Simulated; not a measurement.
# Pt2B: results and run times by method

The system is a crystal of composition Pt2B. A relaxation of cell and atoms at the r²SCAN level (6 atoms, 4×4×4 k mesh) took 53 s, on 1 thread of an AMD EPYC 7R43 (Zen 3). Every run below took under a minute.

Starting cell: 6 atoms, space group Fd-3m, edges of 4.782 Å, angles of 60°, 12.89 Å³ per atom. Relaxation of cell and atoms, computed with an electronic-structure code. Settings: plane waves to 500 eV with PAW; a 4×4×4 k mesh; no spin polarisation. r²SCAN took 53 s on 1 thread of an AMD EPYC 7R43 (Zen 3). Result: relaxed volume 16.32 Å³/atom, no gap.

Starting cell: 6 atoms, space group Fd-3m, edges of 4.764 Å, angles of 60°, 12.74 Å³ per atom. Relaxation of cell and atoms, computed with an electronic-structure code. Settings: plane waves to 420 eV with PAW; a 4×4×4 k mesh; no spin polarisation. PBE took 8.0 s on 1 thread of an Intel Xeon Platinum 8488C (Sapphire Rapids). Result: relaxed volume 16.55 Å³/atom, no gap.

The r²SCAN run was launched with `dft run input.yaml --threads 1 --pin off --max-ram 2560MiB --backend cpu --events-out ev --progress --plain --runs-dir out`.

Times are wall-clock times, each measured once on a host shared with other jobs, which makes it rough. The times of the program are those of a development build of December 2026. Results belong to these settings; their convergence is not shown here.
